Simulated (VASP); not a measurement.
# The cost of calculations on AcSe

The system is a periodic cell of composition AcSe. A run at the r²SCAN level (2 atoms, 10×10×10 k mesh) took 20 min in VASP, with 1 MPI rank on an AMD EPYC (Zen 3).

Cell: 2 atoms, edges of 4.463 Å, angles of 60.1°, 31.51 Å³ per atom. Single points with forces and stress, computed with VASP 6.6.1. Settings: no spin polarisation.

| Method | Basis | k mesh | Gap (eV) | Pressure (GPa) | Wall time | Hardware | Notes |
| --- | --- | --- | --- | --- | --- | --- | --- |
| PBE | PAW (Ac, Se), 500 eV | 8×8×8 | none | 0.0 | 39 s | 1 MPI rank, Intel Xeon | also fields on a grid |
| r²SCAN | PAW (Ac, Se), 800 eV | 10×10×10 | none | −0.1 | 20 min | 1 MPI rank, AMD EPYC (Zen 3) |  |

No cost ratio is given, since the runs differ in hardware and settings. The time of r²SCAN includes a first step with PBE, which took 4.7 min.

Each step of the r²SCAN run was launched with `mpirun -np 1 vasp_std > vasp.out`.

Each time is the wall time of a single run on a shared host, where other jobs can slow it. The results hold for the settings shown, and need not be converged.
